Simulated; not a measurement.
# The cost of calculations on PdHg

The system is a crystal of composition PdHg. A run at the r²SCAN level (2 atoms, 18×18×18 k mesh) finished in 20 s, on 1 thread of an Intel Xeon 6975P-C (Granite Rapids).

Cell: 2 atoms, space group R-3m, edges of 4.639 Å, angles of 40.2°, 18.77 Å³ per atom. Single points with forces and stress, run with an electronic-structure code. Settings: an 18×18×18 k mesh; no spin polarisation. Hardware for each run: 1 thread of an Intel Xeon 6975P-C (Granite Rapids).

| Method | Basis | Gap (eV) | Pressure (GPa) | Wall time | Notes |
| --- | --- | --- | --- | --- | --- |
| PBE | PAW, 420 eV | none | 0.0 | 34 s | also bands on a path, DOS, Bader charges, populations and fields on a grid |
| r²SCAN | PAW, 500 eV | none | −3.1 | 20 s |  |

No cost ratio is given, since the runs differ in settings.

The r²SCAN run was launched with `dft run input.yaml --threads 1 --pin off --max-ram 2560MiB --backend cpu --events-out ev --progress --plain --runs-dir out`.

Each time is the wall time of a single run on a shared host, where other jobs can slow it. The program was a development build of December 2026, and later builds may differ in speed. The results hold for the settings shown, and need not be converged.
